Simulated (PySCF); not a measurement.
# AuNH3F at 4 levels of theory: results, times and hardware

AuNH3F has 6 atoms, and is taken here as neutral and with spin multiplicity 1. A run at the PBE0 level (75 basis functions) needed 2.3 s in PySCF, on 2 threads of an Arm Neoverse V1, building on an earlier run.

Neighbour distances: Au–F 1.93 Å, Au–N 2.08 Å, N–H 1.02 Å. Single points with forces, computed with PySCF 2.14.0. Settings: Au def2-SVP with ECP60, F def2-SVP, N def2-SVP, H def2-SVP (75 functions); density fitting; started from an earlier run. Each run used 2 threads of an Arm Neoverse V1.

| Method | Energy (hartree) | HOMO–LUMO gap (eV) | Dipole (D) | Wall time |
| --- | --- | --- | --- | --- |
| revPBE | −292.07606 | 4.16 | 8.16 | 2.7 s |
| r²SCAN | −292.02634 | 4.96 | 8.48 | 3.8 s |
| PBE0 | −291.87398 | 6.69 | 8.62 | 2.3 s |
| TPSSh | −291.99700 | 5.45 | 8.43 | 3.5 s |

No ratio to revPBE is drawn for r²SCAN, PBE0 or TPSSh, because of a start from an earlier run.

The PBE0 run was launched with `OMP_NUM_THREADS=2 python run.py`.

Times are wall-clock times, each measured once on a host shared with other jobs, which makes it rough. The results hold for the settings shown, and need not be converged.
